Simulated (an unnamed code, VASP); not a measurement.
# BaPt: results and run times by method

The system is a crystal of composition BaPt.

Starting cell: 4 atoms, space group P6_3/mmc, edges of 5.145, 5.145 and 5.424 Å, angles of 90°, 90° and 120°, 31.09 Å³ per atom. Relaxations of cell and atoms, computed with the unnamed code. Settings: a 12×12×8 k mesh; no spin polarisation.
- PBE (plane waves to 420 eV with PAW): 1.7 min on 1 thread of an Intel Xeon Platinum 8259CL (Cascade Lake); relaxed volume 31.03 Å³/atom, no gap
- r²SCAN (plane waves to 500 eV with PAW): 2.8 min on 1 thread of an Arm Neoverse V2; relaxed volume 30.49 Å³/atom, no gap

No ratio is drawn from the two times, since the runs differ in hardware and settings.

Another cell: 4 atoms, space group P6_3/mmc, edges of 5.017, 5.017 and 5.377 Å, angles of 90°, 90° and 60°, 29.30 Å³ per atom. Single point with forces, stress and fields on a grid, computed with VASP 6.6.1. Settings: plane waves to 400 eV with PAW (Ba_sv, Pt); a 3×3×2 k mesh; no spin polarisation; HSE06. Result: no gap, pressure 3.2 GPa.

Each step of the HSE06 run was launched with `mpirun -np 1 vasp_std > vasp.out`.

Times are wall-clock times, each measured once on a host shared with other jobs, which makes it rough. The times of the unnamed code are those of a development build of December 2026. The 3×3×2 mesh is coarse, and a denser one would cost more. The results hold for the settings shown, and need not be converged.
